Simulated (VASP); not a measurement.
# Na3Pt: results and run times by method

The system is a crystal of composition Na3Pt. A run at the r²SCAN level (4 atoms, 2×2×2 k mesh) took 65 s in VASP, with 1 MPI rank on an AMD EPYC 7R13 (Zen 3). Every run below took under five minutes.

Cell: 4 atoms, space group I4/mmm, edges of 5.120 Å, angles of 124.2°, 124.2° and 82.9°, 22.05 Å³ per atom. Single points with forces and stress, computed with VASP 6.6.1. Settings: no spin polarisation.
- PBE (plane waves to 520 eV with PAW (Na_pv, Pt); 4×4×4 mesh; also fields on a grid): 23 s with 1 MPI rank on an Intel Xeon Platinum 8488C (Sapphire Rapids); no gap, pressure 0.1 GPa
- r²SCAN (plane waves to 550 eV with PAW (Na_pv, Pt); 2×2×2 mesh): 65 s with 1 MPI rank on an AMD EPYC 7R13 (Zen 3); no gap, pressure −0.8 GPa

No ratio is drawn from the two times, since the runs differ in hardware and settings. The time of r²SCAN includes a first step with PBE, which took 15 s. A busy host probably lengthened the run of r²SCAN.

Each step of the r²SCAN run was launched with `mpirun -np 1 vasp_std > vasp.out`.

Times are wall-clock times, each measured once on a shared host, where other jobs can slow it. The 2×2×2 and 4×4×4 meshes are coarse, and a denser one would cost more. Results belong to these settings; their convergence is not shown here.
